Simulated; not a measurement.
# CH7ClGeOSi at 3 levels of theory: results, times and hardware

CH7ClGeOSi (SMILES C[O][GeH]([SiH3])[Cl]) has 12 atoms, and is taken here as neutral and with spin multiplicity 1. A run at the CCSD(T)/def2-SVP level (131 basis functions) needed 64 s, on 2 threads of an AMD EPYC (Zen 3).

Neighbour distances include: Ge–Cl 2.19 Å, Ge–Si 2.39 Å, Ge–O 1.78 Å, C–O 1.41 Å. Single points, computed with an electronic-structure code. Hardware for each run: 2 threads of an AMD EPYC (Zen 3).
- MP2 (def2-TZVPP, 292 functions; 21 frozen orbitals): 27 s; energy −2941.71946 hartree, correlation energy −0.98310 hartree
- CCSD(T) (def2-SVP, 131 functions; 21 frozen orbitals): 64 s; energy −2940.93623 hartree, correlation energy −0.86631 hartree

No cost ratio is given, since the runs differ in settings.

Another geometry was used too. Neighbour distances include: Ge–Cl 2.10 Å, Ge–Si 2.38 Å, Ge–O 1.79 Å, C–O 1.41 Å. Single point, computed with an electronic-structure code. Settings: def2-SVP (131 functions); no search from other starts. r²SCAN-D4 took 6.3 s on 2 threads of an AMD EPYC (Zen 3). Result: energy −2943.56839 hartree, HOMO–LUMO gap 5.17 eV.

The CCSD(T)/def2-SVP run was launched with `dft run input.yaml --threads 2 --pin off --max-ram 5220MiB --events-out events.jsonl --progress --plain --runs-dir runs`.

Times are wall-clock times, each measured once on a host shared with other jobs, which makes it rough. The program was a development build of December 2026, and later builds may differ in speed. Unless noted, its times include a search for a lower state from other starts. Results belong to these settings; their convergence is not shown here.
